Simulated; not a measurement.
# What PBE and PBE0 cost for C2H6CuN4S2

C2H6CuN4S2 has 15 atoms, and is taken here with a charge of −1 and with spin multiplicity 1. A run at the PBE0-D4/def2-TZVP level (341 basis functions) needed 13 s, on 4 threads of an Arm Neoverse V2.

Neighbour distances: Cu–N 1.92 to 2.11 Å, C–S 1.60 Å, C–N 1.20 Å, N–H 1.02 Å. Single points, computed with an electronic-structure code. Settings: def2-TZVP (341 functions); no search from other starts. Hardware for each run: 4 threads of an Arm Neoverse V2.
- LDA (started from an earlier run): 3.7 s; energy −2728.06163 hartree, HOMO–LUMO gap 1.28 eV
- PBE-D4 (started from an earlier run): 6.5 s; energy −2735.11765 hartree, HOMO–LUMO gap 1.12 eV
- PBE0-D4: 13 s; energy −2735.16514 hartree, HOMO–LUMO gap 3.13 eV

No ratio to PBE-D4 is drawn for PBE0-D4, since the runs differ in settings. The highest filled level lies above zero in at least one run, where the extra charge is then held only by the finite basis.

The PBE0-D4 run was launched with `dft run in.yaml --threads 4 --pin off --events-out ev --progress --plain --max-ram 6963MiB`.

Each time is the wall time of a single run on a shared host, where other jobs can slow it. The program was a development build of December 2026, and later builds may differ in speed. The results hold for the settings shown, and need not be converged.
